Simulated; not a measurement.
# How long does CCSD(T) take for C5H12O?

C5H12O has 18 atoms, and is taken here with a charge of +1 and with spin multiplicity 2. A run at the CCSD(T)/def2-TZVPP level (354 basis functions) took 77 s, on one NVIDIA H100 GPU and 2 threads of an AMD EPYC 7R13 (Zen 3). Every run below took under five minutes.

Neighbour distances: C–O 1.41 Å, C–C 1.52 to 1.53 Å, O–H 0.96 Å, C–H 1.09 to 1.10 Å. Single points, run with an electronic-structure code. Settings: unrestricted. Each run used one NVIDIA H100 GPU and 2 threads of an AMD EPYC 7R13 (Zen 3).

| Method | Basis | Energy (hartree) | Correlation energy (hartree) | Wall time | Notes |
| --- | --- | --- | --- | --- | --- |
| PBE-D4 | def2-TZVPP (354 functions) | −272.38438 | – | 8.0 s |  |
| r²SCAN-D4 | def2-TZVPP (354 functions) | −272.57188 | – | 10 s |  |
| B3LYP-D4 | def2-TZVPP (354 functions) | −272.75138 | – | 6.0 s |  |
| PBE0-D4 | def2-TZVPP (354 functions) | −272.40519 | – | 5.0 s |  |
| ωB97M-V | def2-TZVPP (354 functions) | −272.56873 | – | 9.5 s |  |
| B2PLYP | def2-TZVPP (354 functions) | −272.46805 | – | 6.0 s | 6 frozen orbitals |
| MP2 | def2-QZVPP (702 functions) | −272.10179 | −1.13734 | 29 s | 6 frozen orbitals |
| CCSD(T) | def2-TZVPP (354 functions) | −272.14087 | −1.18915 | 77 s | 6 frozen orbitals |

No ratio to PBE-D4/def2-TZVPP is drawn for the higher levels, because of different settings or searches for a lower state.

The CCSD(T)/def2-TZVPP run was launched with `dft run in.yaml --threads 2 --pin off --events-out ev --progress --plain --max-ram 22528MiB --backend cuda --devices 0, --max-vram 18GiB`.

Times are wall-clock times, each measured once on a shared host, where other jobs can slow it. Other jobs may have used the GPU too. The times of the program are those of a development build of December 2026. Unless noted, its times include a search for a lower state from other starts. Results belong to these settings; their convergence is not shown here.
